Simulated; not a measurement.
# C3H5Cl2F: results and run times by method

C3H5Cl2F (SMILES FCCC(Cl)Cl) has 11 atoms, and is taken here as neutral and with spin multiplicity 1. A run at the CCSD(T)/def2-SVP level (117 basis functions) took 17 s, on 2 threads of an Arm Neoverse V1. Every run below took under a minute.

Neighbour distances: C–Cl 1.80 Å, C–F 1.39 Å, C–C 1.52 Å, C–H 1.10 Å. Single points, run with an electronic-structure code. Each run used 2 threads of an Arm Neoverse V1.
- MP2 (def2-TZVPP, 278 functions; 14 frozen orbitals): 9.0 s; energy −1136.19970 hartree, correlation energy −1.14166 hartree
- CCSD(T) (def2-SVP, 117 functions; 14 frozen orbitals): 17 s; energy −1135.44059 hartree, correlation energy −0.95586 hartree

No cost ratio is given, since the runs differ in settings.

Another geometry was used too. Neighbour distances: C–Cl 1.78 Å, C–F 1.37 Å, C–C 1.52 to 1.53 Å, C–H 1.09 Å. Single point, computed with an electronic-structure code. Settings: def2-SVP (117 functions); no search from other starts. r²SCAN-D4 took 2.5 s on 2 threads of an Arm Neoverse V1. Result: energy −1136.93897 hartree.

The CCSD(T)/def2-SVP run was launched with `dft run input.yaml --threads 2 --pin off --max-ram 4350MiB --events-out events.jsonl --progress --plain --runs-dir runs`.

Each time is the wall time of a single run on a shared host, where other jobs can slow it. The program was a development build of December 2026, and later builds may differ in speed. Unless noted, its times include a search for a lower state from other starts. Results belong to these settings; their convergence is not shown here.
